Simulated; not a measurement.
# C2H9OPSi: results and run times by method

C2H9OPSi has 14 atoms, and is taken here with a charge of +1 and with spin multiplicity 2. A run at the ωB97/x2c-TZVPPall level (303 basis functions) finished in 26 s, on 4 threads of an Arm Neoverse V2. Every run below took under a minute.

Neighbour distances include: Si–P 2.37 Å, Si–O 1.74 Å, Si–C 1.96 Å, P–H 1.49 Å. The geometry need not be a minimum. Single point with forces, run with an electronic-structure code. Settings: x2c-TZVPPall (303 functions); unrestricted. ωB97 took 26 s on 4 threads of an Arm Neoverse V2. Result: energy −788.97198 hartree.

Another geometry was used too. Neighbour distances include: Si–P 2.20 Å, Si–O 1.43 Å, Si–C 1.73 to 2.08 Å, P–H 1.18 to 1.59 Å. No bond of normal length joins C2H6OPSi, H, H and H, which come within 1.47 Å. The geometry need not be a minimum. Single point, run with an electronic-structure code. Settings: pcseg-2 (284 functions); restricted open-shell. r²SCAN-D3(BJ) took 22 s on 4 threads of an Arm Neoverse V2. Result: energy −787.00152 hartree.

The ωB97/x2c-TZVPPall run was launched with `dft run in.yaml --threads 4 --pin off --events-out ev --progress --plain --max-ram 10444MiB`.

Times are wall-clock times, each measured once on a shared host, where other jobs can slow it. The times of the program are those of a development build of December 2026. Unless noted, its times include a search for a lower state from other starts. The results hold for the settings shown, and need not be converged.
